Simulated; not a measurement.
# How long does r²SCAN take for Si3Se2?

The system is a crystal of composition Si3Se2. A run at the r²SCAN level (5 atoms, 12×12×12 k mesh) needed 1.9 min, on 1 thread of an Intel Xeon at 2.5 GHz (Skylake/Cascade Lake).

Starting cell: 5 atoms, space group R-3m, edges of 8.913 Å, angles of 24.2°, 20.86 Å³ per atom. Relaxation of cell and atoms, run with an electronic-structure code. Settings: plane waves to 420 eV with PAW; a 5×5×5 k mesh; no spin polarisation. PBE took 86 s on 1 thread of an Intel Xeon at 2.5 GHz (Skylake/Cascade Lake). Result: relaxed volume 21.07 Å³/atom, no gap.

Another cell: 5 atoms, space group R-3m, edges of 10.176 Å, angles of 19.9°, 21.28 Å³ per atom. Single point with forces and stress, run with an electronic-structure code. Settings: plane waves to 500 eV with PAW; a 12×12×12 k mesh; no spin polarisation. r²SCAN took 1.9 min on 1 thread of an Intel Xeon at 2.5 GHz (Skylake/Cascade Lake). Result: no gap, pressure −1.2 GPa, largest force 0.198 eV/Å.

The r²SCAN run was launched with `dft run input.yaml --threads 1 --pin off --max-ram 2560MiB --backend cpu --events-out ev --progress --plain --runs-dir out`.

Each time is the wall time of a single run on a host shared with other jobs, which makes it rough. The times of the program are those of a development build of December 2026. The results hold for the settings shown, and need not be converged.
